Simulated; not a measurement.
# AlBSiH6O: results and run times by method

AlBSiH6O (SMILES [AlH2][BH]O[SiH3]) has 10 atoms, and is taken here as neutral and with spin multiplicity 1. A run at the CCSD(T)/def2-TZVPP level (230 basis functions) took 35 s, on 2 threads of an Intel Xeon 6975P-C (Granite Rapids).

Neighbour distances include: Si–O 1.66 Å, Al–B 2.15 Å, B–O 1.36 Å, Si–H 1.48 to 1.49 Å. Single points, computed with an electronic-structure code. Each run used 2 threads of an Intel Xeon 6975P-C (Granite Rapids).

| Method | Basis | Energy (hartree) | Correlation energy (hartree) | HOMO–LUMO gap (eV) | Dipole (D) | Wall time | Notes |
| --- | --- | --- | --- | --- | --- | --- | --- |
| BLYP-D4 | def2-TZVPP (230 functions) | −635.66911 | – | 3.34 | – | 1.5 s |  |
| revPBE-D4 | def2-TZVPP (230 functions) | −635.55286 | – | 3.39 | – | 1.5 s |  |
| B97M-V | def2-TZVPP (230 functions) | −635.54680 | – | 3.72 | – | 5.5 s |  |
| r²SCAN-D4 | def2-TZVPP (230 functions) | −635.57308 | – | 3.87 | 1.56 | 3.1 s | also forces |
| HSE06-D4 | def2-TZVPP (230 functions) | −635.31011 | – | 4.52 | – | 2.4 s |  |
| PBE0-D4 | def2-TZVPP (230 functions) | −635.32911 | – | 5.28 | – | 2.0 s |  |
| r²SCAN0-D4 | def2-TZVPP (230 functions) | −635.55484 | – | 5.61 | – | 2.9 s |  |
| B2PLYP | def2-TZVPP (230 functions) | −635.37225 | – | – | – | 3.7 s | 12 frozen orbitals |
| MP2 | def2-QZVPP (434 functions) | −634.59442 | −0.57671 | – | – | 15 s | 12 frozen orbitals |
| RPA@PBE | def2-TZVPP (230 functions) | −634.91736 | −0.97732 | – | – | 3.6 s | 12 frozen orbitals |
| CCSD(T) | def2-TZVPP (230 functions) | −634.60276 | −0.60678 | – | – | 35 s | 12 frozen orbitals |

With matching settings and hardware, B2PLYP/def2-TZVPP took about 2.5 times as long as BLYP-D4/def2-TZVPP, RPA@PBE/def2-TZVPP about 2.4 times and CCSD(T)/def2-TZVPP about 23 times. No ratio to BLYP-D4/def2-TZVPP is drawn for r²SCAN-D4/def2-TZVPP or MP2/def2-QZVPP, since the runs differ in settings.

The CCSD(T)/def2-TZVPP run was launched with `dft run in.yaml --threads 2 --pin off --events-out ev --progress --plain --max-ram 4352MiB`.

Times are wall-clock times, each measured once on a shared host, where other jobs can slow it. The program was a development build of December 2026, and later builds may differ in speed. Unless noted, its times include a search for a lower state from other starts. Results belong to these settings; their convergence is not shown here.
